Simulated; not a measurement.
# How long does HSE06 take for K2ICl?

The system is a crystal of composition K2ICl. A run at the HSE06 level (4 atoms, 2×2×2 k mesh) needed 16 s, on 4 threads of an Arm Neoverse N1. Every run below took under a minute.

Cell: 4 atoms, space group P4/mmm, edges of 4.784, 4.784 and 6.761 Å, angles of 90°, 38.68 Å³ per atom. Single points with forces and stress, computed with an electronic-structure code. Settings: plane waves to 420 eV with PAW; no spin polarisation. Each run used 4 threads of an Arm Neoverse N1.

| Method | k mesh | Gap (eV) | Pressure (GPa) | Wall time |
| --- | --- | --- | --- | --- |
| PBEsol | 4×4×4 | 4.17 | −0.4 | 2.5 s |
| HSE06 | 2×2×2 | 5.34 | 0.6 | 16 s |

No ratio is drawn from the two times, since the runs differ in settings.

The HSE06 run was launched with `dft run input.yaml --threads 4 --pin off --max-ram 3686MiB --backend cpu --events-out ev --progress --plain --runs-dir out`.

Each time is the wall time of a single run on a shared host, where other jobs can slow it. The program was a development build of December 2026, and later builds may differ in speed. Gaps are read on the k mesh, which can miss the band edges. Results belong to these settings; their convergence is not shown here.
